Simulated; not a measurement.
# C5H5FO2: results and run times by method

C5H5FO2 (SMILES O=C(O)C=CC=CF) has 13 atoms, and is taken here as neutral and with spin multiplicity 1. A run at the CCSD(T)/def2-SVP level (137 basis functions) took 24 s, on 4 threads of an Intel Xeon Platinum 8259CL (Cascade Lake).

Neighbour distances include: C–F 1.32 Å, C–O 1.21 to 1.35 Å, C–C 1.34 to 1.47 Å, O–H 0.97 Å. Single points, computed with an electronic-structure code. Each one ran with 4 threads of an Intel Xeon Platinum 8259CL (Cascade Lake).
- MP2 (def2-TZVPP, 318 functions; 8 frozen orbitals): 9.0 s; energy −443.07016 hartree, correlation energy −1.49133 hartree
- CCSD(T) (def2-SVP, 137 functions; 8 frozen orbitals): 24 s; energy −442.32847 hartree, correlation energy −1.27407 hartree

No cost ratio is given, since the runs differ in settings.

Another geometry was used too. Neighbour distances include: C–F 1.33 Å, C–O 1.21 to 1.35 Å, C–C 1.33 to 1.47 Å, O–H 0.97 Å. Single point, run with an electronic-structure code. Settings: def2-SVP (137 functions); no search from other starts. r²SCAN-D4 took 1.5 s on 4 threads of an Intel Xeon Platinum 8259CL (Cascade Lake). Result: energy −443.24803 hartree.

The CCSD(T)/def2-SVP run was launched with `dft run input.yaml --threads 4 --pin off --max-ram 7830MiB --events-out events.jsonl --progress --plain --runs-dir runs`.

Times are wall-clock times, each measured once on a host shared with other jobs, which makes it rough. The times of the program are those of a development build of December 2026. Unless noted, its times include a search for a lower state from other starts. Results belong to these settings; their convergence is not shown here.
